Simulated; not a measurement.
Timings for C6H4BClF6O2: BLYP, CCSD(T) and more

C6H4BClF6O2 (SMILES C[B-]1(Cl)OC(C(F)(F)F)=CC(C(F)(F)F)=[O+]1) has 20 atoms, and is taken here as neutral and with spin multiplicity 1. A run at the CCSD(T)/def2-TZVPP level (563 basis functions) took 2.1 min, on one NVIDIA H100 GPU and 11 threads of an AMD EPYC 7R13 (Zen 3). Every run below took under five minutes.

Neighbour distances include: B–Cl 1.84 Å, C–F 1.33 Å, C–O 1.26 Å, B–O 1.53 Å. Single points, run with an electronic-structure code. Each run used one NVIDIA H100 GPU and 11 threads of an AMD EPYC 7R13 (Zen 3).

Method     Basis                        Energy (hartree)  Correlation energy (hartree)  HOMO–LUMO gap (eV)  Dipole (D)  Wall time  Notes
BLYP-D4    def2-TZVPP (563 functions)   −1466.03488       –                             2.45                –           7.5 s
revPBE-D4  def2-TZVPP (563 functions)   −1465.81020       –                             2.52                –           5.0 s
B97M-V     def2-TZVPP (563 functions)   −1465.81239       –                             3.01                –           11 s
r²SCAN-D4  def2-TZVPP (563 functions)   −1465.68810       –                             2.81                3.00        11 s       also forces
HSE06-D4   def2-TZVPP (563 functions)   −1464.94829       –                             3.78                –           16 s
LC-ωPBE    def2-TZVPP (563 functions)   −1465.43599       –                             9.45                –           7.5 s
PBE0-D4    def2-TZVPP (563 functions)   −1465.00085       –                             4.56                –           18 s
B2PLYP     def2-TZVPP (563 functions)   −1465.39660       –                             –                   –           10 s       20 frozen orbitals
MP2        def2-QZVPP (1045 functions)  −1464.11951       −3.44089                      –                   –           11 s       20 frozen orbitals
RPA@PBE    def2-TZVPP (563 functions)   −1465.25296       −4.83117                      –                   –           8.0 s      20 frozen orbitals
CCSD(T)    def2-TZVPP (563 functions)   −1463.95700       −3.33335                      –                   –           2.1 min    20 frozen orbitals

No ratio to BLYP-D4/def2-TZVPP is drawn for the higher levels, because of different settings or a GPU on a shared host.

The CCSD(T)/def2-TZVPP run was launched with:
    dft run in.yaml --threads 11 --pin off --events-out ev --progress --plain --max-ram 174080MiB --backend cuda --devices 0, --max-vram 75GiB

Times are wall-clock times, each measured once on a shared host, where other jobs can slow it. The program was a development build of December 2026, and later builds may differ in speed. Unless noted, its times include a search for a lower state from other starts. Results belong to these settings; their convergence is not shown here.
